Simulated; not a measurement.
C3H9MoO4 at 3 levels of theory: results, times and hardware

C3H9MoO4 has 17 atoms, and is taken here with a charge of +1 and with spin multiplicity 3, which need not be its ground state. A run at the HSE06-D4/def2-TZVP level (311 basis functions) finished in 50 s, on 4 threads of an Arm Neoverse V1, building on an earlier run. Every run below took under a minute.

Neighbour distances: Mo–O 1.70 to 1.90 Å, C–O 1.41 Å, C–H 1.11 to 1.12 Å. Single points, computed with an electronic-structure code. Settings: def2-TZVP (311 functions); unrestricted; no search from other starts; core potential. Each run used 4 threads of an Arm Neoverse V1.

Method    Energy (hartree)  Wall time  Notes
PBE-D4    −488.37198        10 s       started from an earlier run
HSE06-D4  −488.26540        50 s       started from an earlier run
PBE0-D4   −488.28532        57 s

No ratio to PBE-D4 is drawn for HSE06-D4 or PBE0-D4, because of different settings or a start from an earlier run.

The HSE06-D4 run was launched with:
    dft run in.yaml --threads 4 --pin off --events-out ev --progress --plain --max-ram 6963MiB

Each time is the wall time of a single run on a host shared with other jobs, which makes it rough. The program was a development build of December 2026, and later builds may differ in speed. Results belong to these settings; their convergence is not shown here.
